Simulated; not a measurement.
# C2H2FGaMg at 2 levels of theory: results, times and hardware

C2H2FGaMg has 7 atoms, and is taken here as neutral and with spin multiplicity 1. A run at the r²SCAN-D4/def2-SVP level (102 basis functions) needed 2.0 s, on 2 threads of an Arm Neoverse V2. Every run below took under ten seconds.

Neighbour distances include: Ga–F 2.20 Å, Ga–C 2.28 Å, Mg–F 1.86 Å, Mg–C 2.11 Å. Single points, run with an electronic-structure code. Hardware for each run: 2 threads of an Arm Neoverse V2.
- r²SCAN-D4 (def2-SVP, 102 functions; no search from other starts): 2.0 s; energy −2301.60992 hartree
- HF (STO-3G, 44 functions): 0.90 s; energy −2271.89591 hartree

No cost ratio is given, since the runs differ in settings.

The r²SCAN-D4/def2-SVP run was launched with `dft run input.yaml --threads 2 --pin off --max-ram 4350MiB --events-out events.jsonl --progress --plain --runs-dir runs`.

Each time is the wall time of a single run on a shared host, where other jobs can slow it. The times of the program are those of a development build of December 2026. Unless noted, its times include a search for a lower state from other starts. The results hold for the settings shown, and need not be converged.
